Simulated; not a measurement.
# The cost of calculations on C5H7NO3

C5H7NO3 (SMILES CC(=O)NC=COC=O) has 16 atoms, and is taken here as neutral and with spin multiplicity 1. A run at the r²SCAN-D4/def2-SVP level (161 basis functions) needed 2.8 s, on 4 threads of an Arm Neoverse V1. Every run below took under ten seconds.

Neighbour distances include: C–O 1.20 to 1.38 Å, C–N 1.38 Å, C–C 1.33 to 1.51 Å, N–H 1.01 Å. Single points, run with an electronic-structure code. Each one ran with 4 threads of an Arm Neoverse V1.
- r²SCAN-D4 (def2-SVP, 161 functions; no search from other starts): 2.8 s; energy −474.56194 hartree
- HF (STO-3G, 52 functions): 0.24 s; energy −466.29684 hartree

No ratio is drawn from the two times, since the runs differ in settings.

The r²SCAN-D4/def2-SVP run was launched with `dft run input.yaml --threads 4 --pin off --max-ram 7830MiB --events-out events.jsonl --progress --plain --runs-dir runs`.

Times are wall-clock times, each measured once on a host shared with other jobs, which makes it rough. The program was a development build of December 2026, and later builds may differ in speed. Unless noted, its times include a search for a lower state from other starts. Results belong to these settings; their convergence is not shown here.
